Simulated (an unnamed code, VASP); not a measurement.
# How long does r²SCAN take for CF4?

The system is a periodic cell of composition CF4. A relaxation of cell and atoms at the r²SCAN+rVV10 level (10 atoms, 6×6×6 k mesh) took 3.2 min in the unnamed code, on 4 threads of an Intel Xeon 6975P-C (Granite Rapids).

Starting cell: 10 atoms, edges of 5.632, 5.632 and 6.932 Å, angles of 127.6°, 127.6° and 55.9°, 13.18 Å³ per atom. Relaxation of cell and atoms, run with the unnamed code. Settings: plane waves to 500 eV with PAW; a 6×6×6 k mesh; no spin polarisation. r²SCAN+rVV10 took 3.2 min on 4 threads of an Intel Xeon 6975P-C (Granite Rapids). Result: relaxed volume 9.90 Å³/atom, gap 6.08 eV.

The cell is the same as at the start above. Single point with forces, stress and fields on a grid, run with VASP 6.6.1. Settings: plane waves to 600 eV with PAW (C, F); a 6×6×4 k mesh; no spin polarisation; PBEsol. Result: gap 5.26 eV, pressure 0.8 GPa, largest force 0.541 eV/Å.

The forces show that the atoms are well away from equilibrium.

The r²SCAN+rVV10 run was launched with `dft run input.yaml --threads 4 --pin off --max-ram 4608MiB --backend cpu --events-out ev --progress --plain --runs-dir out`.

Times are wall-clock times, each measured once on a shared host, where other jobs can slow it. The times of the unnamed code are those of a development build of December 2026. Gaps are read on the k mesh, which can miss the band edges. Results belong to these settings; their convergence is not shown here.
